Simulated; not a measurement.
The cost of calculations on C2H2OSi

C2H2OSi has 6 atoms, and is taken here as neutral and with spin multiplicity 1. A geometry optimisation at the PBE0-D4/def2-TZVP level (142 basis functions) needed 20 s, on 2 threads of an Arm Neoverse V1. Every run below took under a minute.

Neighbour distances at the start: Si–C 1.96 to 1.97 Å, C–O 1.31 to 1.54 Å, C–H 1.10 to 1.11 Å. Geometry optimisation, computed with an electronic-structure code. Settings: def2-TZVP (142 functions). PBE0-D4 took 20 s on 2 threads of an Arm Neoverse V1. Result: energy −441.69736 hartree, dipole 3.24 D.

Neighbour distances at the start: Si–C 1.77 to 2.05 Å, C–O 1.26 to 1.57 Å, C–H 1.06 to 1.08 Å. Geometry optimisation, computed with an electronic-structure code. Settings: def2-SVP (70 functions). PBE-D4 took 13 s on 2 threads of an Arm Neoverse V1. Result: energy −441.40330 hartree, dipole 3.01 D.

The PBE0-D4/def2-TZVP run was launched with:
    dft run in.yaml --threads 2 --pin off --events-out ev --progress --plain --max-ram 4352MiB

Each time is the wall time of a single run on a host shared with other jobs, which makes it rough. The program was a development build of December 2026, and later builds may differ in speed. Unless noted, its times include a search for a lower state from other starts. The results hold for the settings shown, and need not be converged.
